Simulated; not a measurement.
# The cost of calculations on Pb3SeBr4

Pb3SeBr4 has 8 atoms, and is taken here as neutral and with spin multiplicity 1. A run at the RPA@PBE/def2-SVP level (238 basis functions) finished in 12 s, on 6 threads of an Intel Xeon at 2.7 GHz, building on an earlier run. Every run below took under a minute.

Neighbour distances: Pb–Br 2.83 to 3.13 Å, Pb–Se 2.81 to 2.85 Å. Single points, computed with an electronic-structure code. Settings: no search from other starts; core potential; started from an earlier run. Each one ran with 6 threads of an Intel Xeon at 2.7 GHz.
- PBE-D4 (def2-SVP, 238 functions): 3.2 s; energy −13273.89076 hartree, HOMO–LUMO gap 3.28 eV
- r²SCAN-D4 (def2-TZVP, 390 functions): 14 s; energy −13277.44731 hartree, HOMO–LUMO gap 3.72 eV
- HF (def2-TZVP, 390 functions): 22 s; energy −13265.41371 hartree, HOMO–LUMO gap 9.51 eV
- PBE0-D4 (def2-SVP, 238 functions): 8.5 s; energy −13274.22104 hartree, HOMO–LUMO gap 4.90 eV
- MP2 (def2-SVP, 238 functions; 57 frozen orbitals): 12 s; energy −13265.28107 hartree, correlation energy −1.43977 hartree
- RPA@PBE (def2-SVP, 238 functions; 57 frozen orbitals): 12 s; energy −13265.81249 hartree, correlation energy −2.08966 hartree

No ratio to PBE-D4/def2-SVP is drawn for the higher levels, because of different settings or a start from an earlier run.

The RPA@PBE/def2-SVP run was launched with `dft run in.yaml --threads 6 --pin off --events-out ev --progress --plain --max-ram 7833MiB`.

Each time is the wall time of a single run on a shared host, where other jobs can slow it. The program was a development build of December 2026, and later builds may differ in speed. The results hold for the settings shown, and need not be converged.
